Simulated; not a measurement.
The cost of calculations on C5H7Cl3

C5H7Cl3 (SMILES C=C(C)C(Cl)(Cl)CCl) has 15 atoms, and is taken here as neutral and with spin multiplicity 1. A run at the r²SCAN-D4/def2-SVP level (159 basis functions) needed 2.3 s, on 4 threads of an Arm Neoverse V2. Every run below took under ten seconds.

Neighbour distances: C–Cl 1.78 to 1.81 Å, C–C 1.32 to 1.52 Å, C–H 1.07 to 1.09 Å. Single points, computed with an electronic-structure code. Each one ran with 4 threads of an Arm Neoverse V2.

Method     Basis                     Energy (hartree)  Wall time  Notes
r²SCAN-D4  def2-SVP (159 functions)  −1574.54618       2.3 s      no search from other starts
HF         STO-3G (59 functions)     −1554.80355       0.22 s

No cost ratio is given, since the runs differ in settings.

The r²SCAN-D4/def2-SVP run was launched with:
    dft run input.yaml --threads 4 --pin off --max-ram 7830MiB --events-out events.jsonl --progress --plain --runs-dir runs

Each time is the wall time of a single run on a host shared with other jobs, which makes it rough. The times of the program are those of a development build of December 2026. Unless noted, its times include a search for a lower state from other starts. Results belong to these settings; their convergence is not shown here.
